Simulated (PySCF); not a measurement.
# C4H13BFN2 at 3 levels of theory: results, times and hardware

C4H13BFN2 (SMILES CN(C)[BH-](F)N(C)C) has 21 atoms, and is taken here with a charge of −1 and with spin multiplicity 1. A run at the CAM-B3LYP-D3(BJ)/ma-def2-SVP level (209 basis functions) took 14 s in PySCF, on 1 thread of an Arm Neoverse V2. Every run below took under a minute.

Neighbour distances include: B–F 1.46 Å, C–N 1.43 Å, B–N 1.53 to 1.54 Å, C–H 1.10 to 1.12 Å. Single points, run with PySCF 2.14.0 (with in-house routines). Settings: ma-def2-SVP (209 functions); density fitting. Each run used 1 thread of an Arm Neoverse V2.

| Method | Energy (hartree) | HOMO–LUMO gap (eV) | Wall time |
| --- | --- | --- | --- |
| BP86 | −394.27790 | 3.19 | 34 s |
| CAM-B3LYP-D3(BJ) | −394.11655 | 6.47 | 14 s |
| ωB97X-D3(BJ) | −394.45648 | 8.18 | 15 s |

No ratio to BP86 is drawn for CAM-B3LYP-D3(BJ) or ωB97X-D3(BJ), since the runs differ in settings. The highest filled level lies above zero in at least one run, where the extra charge is then held only by the finite basis.

Each time is the wall time of a single run on a host shared with other jobs, which makes it rough. Results belong to these settings; their convergence is not shown here.
